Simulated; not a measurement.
# What PBE and RPA@PBE cost for W4Se8

W4Se8 has 12 atoms, and is taken here with a charge of −1 and with spin multiplicity 2. A run at the RPA@PBE/def2-SVP level (384 basis functions) needed 10 s, on one NVIDIA H100 GPU and 2 threads of an AMD EPYC 7R13 (Zen 3), building on an earlier run. Every run below took under a minute.

Neighbour distances: W–W 2.52 to 2.79 Å, W–Se 2.31 to 2.74 Å, Se–Se 2.40 Å. Single points, run with an electronic-structure code. Settings: unrestricted; no search from other starts; core potential; started from an earlier run. Each run used one NVIDIA H100 GPU and 2 threads of an AMD EPYC 7R13 (Zen 3).
- PBE-D4 (def2-SVP, 384 functions): 6.0 s; energy −19476.59405 hartree
- r²SCAN-D4 (def2-TZVP, 544 functions; density fitting): 9.5 s; energy −19481.71427 hartree
- PBE0-D4 (def2-SVP, 384 functions): 8.5 s; energy −19476.92245 hartree
- MP2 (def2-SVP, 384 functions; 72 frozen orbitals): 17 s; energy −19465.81933 hartree, correlation energy −3.45123 hartree
- RPA@PBE (def2-SVP, 384 functions; 72 frozen orbitals): 10 s; energy −19466.74900 hartree, correlation energy −4.63824 hartree

No ratio to PBE-D4/def2-SVP is drawn for the higher levels, because of different settings or a start from an earlier run. ⟨S²⟩ of the unrestricted determinant reaches 3.24, against 0.75 for a pure spin state.

The RPA@PBE/def2-SVP run was launched with `dft run in.yaml --threads 2 --pin off --events-out ev --progress --plain --max-ram 32768MiB --backend cuda --devices 0, --max-vram 18GiB`.

Times are wall-clock times, each measured once on a shared host, where other jobs can slow it. Other jobs may have used the GPU too. The times of the program are those of a development build of December 2026. The results hold for the settings shown, and need not be converged.
